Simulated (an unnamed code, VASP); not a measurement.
The cost of calculations on Na2Hf2O5

The system is a crystal of composition Na2Hf2O5. A relaxation of cell and atoms at the r²SCAN+rVV10 level (9 atoms, 6×6×4 k mesh) finished in 42 s in the unnamed code, on 4 threads of an Arm Neoverse V1.

Starting cell: 9 atoms, space group P4/mmm, edges of 3.959, 3.959 and 8.003 Å, angles of 90°, 13.94 Å³ per atom. Relaxation of cell and atoms, run with the unnamed code. Settings: plane waves to 500 eV with PAW; a 6×6×4 k mesh; no spin polarisation. r²SCAN+rVV10 took 42 s on 4 threads of an Arm Neoverse V1. Result: relaxed volume 13.82 Å³/atom, gap 2.53 eV.

The cell is the same as at the start above. Single point with forces and stress, computed with VASP 6.6.1. Settings: plane waves to 600 eV with PAW (Hf_pv, Na_pv, O); a 6×6×4 k mesh; no spin polarisation; PBEsol. Result: gap 1.90 eV, pressure −1.3 GPa, largest force 0.069 eV/Å.

The r²SCAN+rVV10 run was launched with:
    dft run input.yaml --threads 4 --pin off --max-ram 4608MiB --backend cpu --events-out ev --progress --plain --runs-dir out

Each time is the wall time of a single run on a shared host, where other jobs can slow it. The unnamed code was a development build of December 2026, and later builds may differ in speed. Gaps are read on the k mesh, which can miss the band edges. The results hold for the settings shown, and need not be converged.
